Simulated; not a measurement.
Timings for SnGeH6O: r²SCAN, CCSD(T) and more

SnGeH6O (SMILES [OH][SnH2][GeH3]) has 9 atoms, and is taken here as neutral and with spin multiplicity 1. A run at the CCSD(T)/def2-TZVP level (165 basis functions) finished in 25 s, on 2 threads of an Intel Xeon 6975P-C (Granite Rapids).

Neighbour distances include: Sn–Ge 2.57 Å, Sn–O 1.96 Å, Sn–H 1.68 to 1.71 Å, Ge–H 1.50 to 1.51 Å. Single points, computed with an electronic-structure code. Each one ran with 2 threads of an Intel Xeon 6975P-C (Granite Rapids).

Method     Basis                     Energy (hartree)  HOMO–LUMO gap (eV)  Wall time  Notes
r²SCAN-D4  def2-SVP (102 functions)  −2369.83022       5.54                0.98 s     no search from other starts; core potential
HF         STO-3G (56 functions)     −8092.42837       –                   0.34 s

No ratio is drawn from the two times, since the runs differ in settings.

Another geometry was used too. Neighbour distances include: Sn–Ge 2.63 Å, Sn–O 2.01 Å, Sn–H 1.72 to 1.73 Å, Ge–H 1.54 Å. Single point, run with an electronic-structure code. Settings: def2-TZVP (165 functions); core potential. CCSD(T) (14 frozen orbitals) took 25 s on 2 threads of an Intel Xeon 6975P-C (Granite Rapids). Result: energy −2367.97999 hartree, correlation energy −0.87221 hartree.

The CCSD(T)/def2-TZVP run was launched with:
    dft run input.yaml --threads 2 --pin off --max-ram 4350MiB --events-out events.jsonl --progress --plain --runs-dir runs

Times are wall-clock times, each measured once on a shared host, where other jobs can slow it. The program was a development build of December 2026, and later builds may differ in speed. Unless noted, its times include a search for a lower state from other starts. Results belong to these settings; their convergence is not shown here.
